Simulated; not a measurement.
# How long does r²SCAN take for C4H8N2Si?

C4H8N2Si (SMILES Nn1ccc([SiH3])c1) has 15 atoms, and is taken here as neutral and with spin multiplicity 1. A run at the r²SCAN-D4/def2-SVP level (142 basis functions) finished in 2.6 s, on 2 threads of an Intel Xeon 6975P-C (Granite Rapids). Every run below took under ten seconds.

Neighbour distances include: Si–C 1.87 Å, N–N 1.40 Å, C–N 1.35 to 1.37 Å, C–C 1.36 to 1.42 Å. Single points, run with an electronic-structure code. Each one ran with 2 threads of an Intel Xeon 6975P-C (Granite Rapids).
- r²SCAN-D4 (def2-SVP, 142 functions; no search from other starts): 2.6 s; energy −555.71997 hartree, HOMO–LUMO gap 5.32 eV
- HF (STO-3G, 47 functions): 0.41 s; energy −547.30302 hartree

No ratio is drawn from the two times, since the runs differ in settings.

The r²SCAN-D4/def2-SVP run was launched with `dft run input.yaml --threads 2 --pin off --max-ram 5220MiB --events-out events.jsonl --progress --plain --runs-dir runs`.

Times are wall-clock times, each measured once on a shared host, where other jobs can slow it. The program was a development build of December 2026, and later builds may differ in speed. Unless noted, its times include a search for a lower state from other starts. The results hold for the settings shown, and need not be converged.
